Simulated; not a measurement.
# C4H8BFS: results and run times by method

C4H8BFS (SMILES C=C(C)B(F)SC) has 15 atoms, and is taken here as neutral and with spin multiplicity 1. A run at the CCSD(T)/def2-SVP level (142 basis functions) needed 29 s, on 4 threads of an Arm Neoverse V1. Every run below took under a minute.

Neighbour distances include: C–S 1.83 Å, B–S 1.80 Å, B–F 1.34 Å, C–C 1.35 to 1.50 Å. Single points, run with an electronic-structure code. Each one ran with 4 threads of an Arm Neoverse V1.

| Method | Basis | Energy (hartree) | Correlation energy (hartree) | Wall time | Notes |
| --- | --- | --- | --- | --- | --- |
| MP2 | def2-TZVPP (340 functions) | −679.17884 | −1.19149 | 9.6 s | 11 frozen orbitals |
| CCSD(T) | def2-SVP (142 functions) | −678.57504 | −1.04801 | 29 s | 11 frozen orbitals |

No ratio is drawn from the two times, since the runs differ in settings.

Another geometry was used too. Neighbour distances include: C–S 1.83 Å, B–S 1.79 Å, B–F 1.33 Å, C–C 1.33 to 1.51 Å. Single point, computed with an electronic-structure code. Settings: def2-SVP (142 functions); no search from other starts. r²SCAN-D4 took 1.9 s on 4 threads of an Arm Neoverse V1. Result: energy −679.68322 hartree.

The CCSD(T)/def2-SVP run was launched with `dft run input.yaml --threads 4 --pin off --max-ram 7830MiB --events-out events.jsonl --progress --plain --runs-dir runs`.

Each time is the wall time of a single run on a shared host, where other jobs can slow it. The program was a development build of December 2026, and later builds may differ in speed. Unless noted, its times include a search for a lower state from other starts. The results hold for the settings shown, and need not be converged.
